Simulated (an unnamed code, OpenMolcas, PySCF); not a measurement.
How long does CCSD(T) take for CH6FNSi?

CH6FNSi (SMILES CN[SiH2]F) has 10 atoms, and is taken here as neutral and with spin multiplicity 1. A run at the CCSD(T)/def2-TZVPP level (219 basis functions) took 12 s in the unnamed code, on one NVIDIA H100 GPU and 2 threads of an AMD EPYC 7R13 (Zen 3).

Neighbour distances include: Si–F 1.61 Å, Si–N 1.69 Å, C–N 1.45 Å, Si–H 1.48 Å. Single points, computed with the unnamed code.

Method     Basis                       Energy (hartree)  Correlation energy (hartree)  HOMO–LUMO gap (eV)  Dipole (D)  Wall time  Hardware                                            Notes
LDA        def2-TZVPP (219 functions)  −483.33554        –                             5.78                –           1.8 s      2 threads, AMD EPYC 7R13 (Zen 3)
BLYP-D4    def2-TZVPP (219 functions)  −485.93981        –                             5.76                –           2.3 s      2 threads, AMD EPYC 7R13 (Zen 3)
B97M-V     def2-TZVPP (219 functions)  −485.86262        –                             6.41                –           9.0 s      2 threads, AMD EPYC 7R13 (Zen 3)
r²SCAN-D4  def2-TZVPP (219 functions)  −485.85931        –                             6.66                2.12        5.5 s      2 threads, AMD EPYC 7R13 (Zen 3)                    also forces
HF         cc-pVDZ (90 functions)      −484.26162        –                             15.25               –           3.3 s      1 thread, Arm Neoverse V2
HSE06-D4   def2-TZVPP (219 functions)  −485.63734        –                             7.29                –           3.4 s      2 threads, AMD EPYC 7R13 (Zen 3)
PBE0-D4    def2-TZVPP (219 functions)  −485.65398        –                             8.07                –           3.2 s      2 threads, AMD EPYC 7R13 (Zen 3)
ωB97X-V    def2-TZVPP (219 functions)  −485.87552        –                             12.45               –           13 s       2 threads, AMD EPYC 7R13 (Zen 3)
B2PLYP     def2-TZVPP (219 functions)  −485.72963        –                             –                   –           7.5 s      2 threads, AMD EPYC 7R13 (Zen 3)                    8 frozen orbitals
MP2        cc-pVDZ (90 functions)      −484.86291        −0.60129                      –                   –           3.9 s      1 thread, Arm Neoverse V2                           8 frozen orbitals
RPA@PBE    def2-TZVPP (219 functions)  −485.56904        −1.24857                      –                   –           14 s       2 threads, AMD EPYC 7R13 (Zen 3)                    8 frozen orbitals
CCSD(T)    def2-SVP (90 functions)     −484.67375        −0.65369                      –                   –           6.0 s      2 threads, AMD EPYC 7R13 (Zen 3)                    8 frozen orbitals
CCSD(T)    def2-TZVPP (219 functions)  −485.19506        −0.82461                      –                   –           12 s       1 × NVIDIA H100 + 2 threads, AMD EPYC 7R13 (Zen 3)  8 frozen orbitals

With matching settings and hardware, B97M-V/def2-TZVPP took about 3.9 times as long as BLYP-D4/def2-TZVPP, and PBE0-D4/def2-TZVPP about 1.4 times. No ratio to BLYP-D4/def2-TZVPP is drawn for some of the others, because of different hardware or settings or possibly different loads on the hosts. A busy host probably lengthened the runs of RPA@PBE/def2-TZVPP and CCSD(T)/def2-TZVPP.

The geometry is the same as above. Single points, run with OpenMolcas 26.06. Settings: cc-pVDZ (90 functions). Hardware for each run: 1 thread of an Intel Xeon Platinum 8259CL (Cascade Lake).

Method   Energy (hartree)  Correlation energy (hartree)  HOMO–LUMO gap (eV)  Dipole (D)  Notes
PBE      −485.48966        –                             6.19                2.16        also forces
r²SCAN   −485.74498        –                             7.01                2.20        also forces
HF       −484.26162        –                             15.25               2.31        also forces
B3LYP    −485.89207        –                             7.97                2.18        also forces
B2PLYP   −485.56542        –                             –                   –           8 frozen orbitals
MP2      −484.86291        −0.60129                      –                   –           8 frozen orbitals
CCSD(T)  −484.91953        −0.65790                      –                   –           8 frozen orbitals

MP2 gives 91 % of the correlation energy of CCSD(T).

Another geometry was used too. Neighbour distances include: Si–F 1.63 Å, Si–N 1.71 Å, C–N 1.44 Å, Si–H 1.49 Å. NMR calculation, computed with PySCF 2.14.0 (with in-house routines). Settings: pcSseg-2 (235 functions); density fitting; PBE0 on 1 thread of an Arm Neoverse V2. Result: mean C shielding 151.0 ppm, mean H shielding 28.00 ppm, HOMO–LUMO gap 7.72 eV.

The CCSD(T)/def2-TZVPP run was launched with:
    dft run in.yaml --threads 2 --pin off --events-out ev --progress --plain --max-ram 32768MiB --backend cuda --devices 0, --max-vram 18GiB

Times are wall-clock times, each measured once on a host shared with other jobs, which makes it rough. Other jobs may have used the GPU too. The times of the unnamed code are those of a development build of December 2026. Unless noted, its times include a search for a lower state from other starts. Results belong to these settings; their convergence is not shown here.
